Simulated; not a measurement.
# Timings for SrGa15O24: PBE, HSE06 and more

The system is a supercell of composition SrGa15O24. A run at the HSE06 level (40 atoms, 1×1×1 shifted k mesh) finished in 2.3 min, on 8 threads of an Intel Xeon Platinum 8175M (Skylake), building on an earlier run. Every run below took under five minutes.

Cell: 40 atoms, edges of 5.399, 10.798 and 10.798 Å, angles of 55.9°, 10.06 Å³ per atom. Single points with forces, computed with an electronic-structure code. Settings: a 1×1×1 shifted k mesh; spin-polarised; total moment held. Each one ran with 8 threads of an Intel Xeon Platinum 8175M (Skylake).

| Method | Basis | Gap (eV) | Largest force (eV/Å) | Net moment (μB) | Wall time | Notes |
| --- | --- | --- | --- | --- | --- | --- |
| LDA | PAW (an earlier set), 420 eV | 0.20 | 0.254 | 1.00 | 8.6 s |  |
| PBE | PAW (an earlier set), 550 eV | 0.24 | 0.024 | 1.00 | 12 s |  |
| r²SCAN | PAW (an earlier set), 500 eV | 0.40 | 0.382 | 1.00 | 16 s |  |
| HSE06 | PAW (an earlier set), 420 eV | 1.37 | 0.880 | 1.00 | 2.3 min | started from an earlier run; also populations, field gradients and analysis of states |

No ratio to PBE is drawn for r²SCAN or HSE06, since the runs differ in settings. The gap is 1.17 eV wider with HSE06 than with LDA. At one k point in this cell, the results of HSE06 may be off.

The HSE06 run was launched with `dft run input.yaml --threads 8 --pin off --max-ram 19783MiB --backend cpu --events-out ev --progress --plain --runs-dir out`.

Times are wall-clock times, each measured once on a host shared with other jobs, which makes it rough. The program was a development build of December 2026, and later builds may differ in speed. With spin, its times can include a search for a lower state. Gaps lie between the cell's highest filled and lowest empty level on the k mesh. The 1×1×1 mesh is coarse, and a denser one would cost more. The results hold for the settings shown, and need not be converged.
